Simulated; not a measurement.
SnH5OCl: results and run times by method

SnH5OCl has 8 atoms, and is taken here as neutral and with spin multiplicity 1. A geometry optimisation at the PBE0/def2-SVP level (83 basis functions) needed 26 s, on 2 threads of an Intel Xeon 6975P-C (Granite Rapids).

Neighbour distances at the start include: Sn–Cl 2.36 Å, Sn–O 1.97 Å, Sn–H 1.70 to 1.71 Å, O–H 0.96 Å. No bond of normal length joins SnH3OCl and H2, which come within 2.21 Å. Geometry optimisation, computed with an electronic-structure code. Settings: def2-SVP (83 functions); core potential. PBE0 took 26 s on 2 threads of an Intel Xeon 6975P-C (Granite Rapids). Result: energy −752.29161 hartree, dipole 2.23 D.

Neighbour distances at the start include: Sn–Cl 2.40 Å, Sn–O 2.01 Å, Sn–H 1.72 to 1.73 Å, O–H 0.98 Å. No bond of normal length joins SnH3OCl and H2, which come within 2.52 Å. Geometry optimisation, run with an electronic-structure code. Settings: def2-SVP (83 functions); core potential. PBE took 50 s on 1 thread of an Arm Neoverse V2. Result: energy −752.23828 hartree, dipole 1.82 D.

The PBE0 run was launched with:
    dft run input.yaml --threads 2 --pin off --max-ram 3072MiB --backend cpu --events-out ev --progress --plain --runs-dir out

Each time is the wall time of a single run on a host shared with other jobs, which makes it rough. The program was a development build of December 2026, and later builds may differ in speed. Unless noted, its times include a search for a lower state from other starts. The results hold for the settings shown, and need not be converged.
